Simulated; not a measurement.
# How long does CCSD(T) take for CH4OZn?

CH4OZn has 7 atoms, and is taken here as neutral and with spin multiplicity 1. A run at the CCSD(T)/def2-TZVPP level (182 basis functions) finished in 50 s, on 2 threads of an Arm Neoverse V2. Every run below took under a minute.

Neighbour distances: C–O 1.41 Å, O–H 0.96 Å, C–H 1.09 to 1.10 Å. No bond of normal length joins CH4O and Zn, which come within 3.15 Å. Single points, run with an electronic-structure code. Settings: def2-TZVPP (182 functions). Hardware for each run: 2 threads of an Arm Neoverse V2.

| Method | Energy (hartree) | Correlation energy (hartree) | HOMO–LUMO gap (eV) | Wall time | Notes |
| --- | --- | --- | --- | --- | --- |
| PBE-D4 | −1894.76727 | – | – | 1.6 s |  |
| r²SCAN-D4 | −1895.08270 | – | – | 3.4 s |  |
| B3LYP-D4 | −1895.23708 | – | – | 2.0 s |  |
| PBE0-D4 | −1894.78836 | – | 5.77 | 2.2 s |  |
| ωB97M-V | −1895.01747 | – | – | 7.5 s |  |
| CCSD(T) | −1893.82683 | −0.92692 | – | 50 s | 11 frozen orbitals |

On like hardware and at like settings, r²SCAN-D4 took about 2.0 times as long as PBE-D4, ωB97M-V about 4.6 times and CCSD(T) about 30 times.

The CCSD(T) run was launched with `dft run in.yaml --threads 2 --pin off --events-out ev --progress --plain --max-ram 4352MiB`.

Times are wall-clock times, each measured once on a host shared with other jobs, which makes it rough. The times of the program are those of a development build of December 2026. Unless noted, its times include a search for a lower state from other starts. The results hold for the settings shown, and need not be converged.
